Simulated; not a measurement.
# What PBE and CCSD(T) cost for MgAlBH4O

MgAlBH4O has 8 atoms, and is taken here as neutral and with spin multiplicity 1. A run at the CCSD(T)/def2-TZVPP level (192 basis functions) finished in 21 s, on 2 threads of an AMD EPYC 9R45 (Zen 5). Every run below took under a minute.

Neighbour distances include: Al–O 1.68 Å, Mg–B 2.32 Å, B–O 1.34 Å, Al–H 1.58 Å. Single points, run with an electronic-structure code. Settings: def2-TZVPP (192 functions). Each run used 2 threads of an AMD EPYC 9R45 (Zen 5).

| Method | Energy (hartree) | Correlation energy (hartree) | HOMO–LUMO gap (eV) | Wall time | Notes |
| --- | --- | --- | --- | --- | --- |
| PBE-D4 | −544.66629 | – | – | 0.85 s |  |
| r²SCAN-D4 | −544.94414 | – | – | 1.6 s |  |
| B3LYP-D4 | −545.12479 | – | – | 1.1 s |  |
| PBE0-D4 | −544.71559 | – | 4.36 | 1.2 s |  |
| ωB97M-V | −544.98616 | – | – | 3.6 s |  |
| CCSD(T) | −544.16087 | −0.67400 | – | 21 s | 8 frozen orbitals |

At the same numerical settings on the same kind of machine, ωB97M-V took about 2.2 times as long as r²SCAN-D4, and CCSD(T) about 13 times.

The CCSD(T) run was launched with `dft run in.yaml --threads 2 --pin off --events-out ev --progress --plain --max-ram 4352MiB`.

Each time is the wall time of a single run on a host shared with other jobs, which makes it rough. The times of the program are those of a development build of December 2026. Unless noted, its times include a search for a lower state from other starts. The results hold for the settings shown, and need not be converged.
